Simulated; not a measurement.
What HF and r²SCAN cost for CdSi2NH7O

CdSi2NH7O has 12 atoms, and is taken here as neutral and with spin multiplicity 1. A run at the r²SCAN-D4/def2-SVP level (130 basis functions) finished in 3.3 s, on 2 threads of an Arm Neoverse V2. Every run below took under ten seconds.

Neighbour distances include: Cd–Si 2.51 Å, Cd–N 2.48 Å, Si–O 2.17 Å, Si–N 1.69 Å. No bond of normal length joins CdSi2NH5O, H and H, which come within 0.84 Å. Single points, computed with an electronic-structure code. Hardware for each run: 2 threads of an Arm Neoverse V2.

Method     Basis                     Energy (hartree)  HOMO–LUMO gap (eV)  Wall time  Notes
r²SCAN-D4  def2-SVP (130 functions)  −880.36484        1.11                3.3 s      no search from other starts; core potential
HF         STO-3G (62 functions)     −6114.22867       –                   0.62 s

No ratio is drawn from the two times, since the runs differ in settings.

The r²SCAN-D4/def2-SVP run was launched with:
    dft run input.yaml --threads 2 --pin off --max-ram 6090MiB --events-out events.jsonl --progress --plain --runs-dir runs

Each time is the wall time of a single run on a host shared with other jobs, which makes it rough. The times of the program are those of a development build of December 2026. Unless noted, its times include a search for a lower state from other starts. Results belong to these settings; their convergence is not shown here.
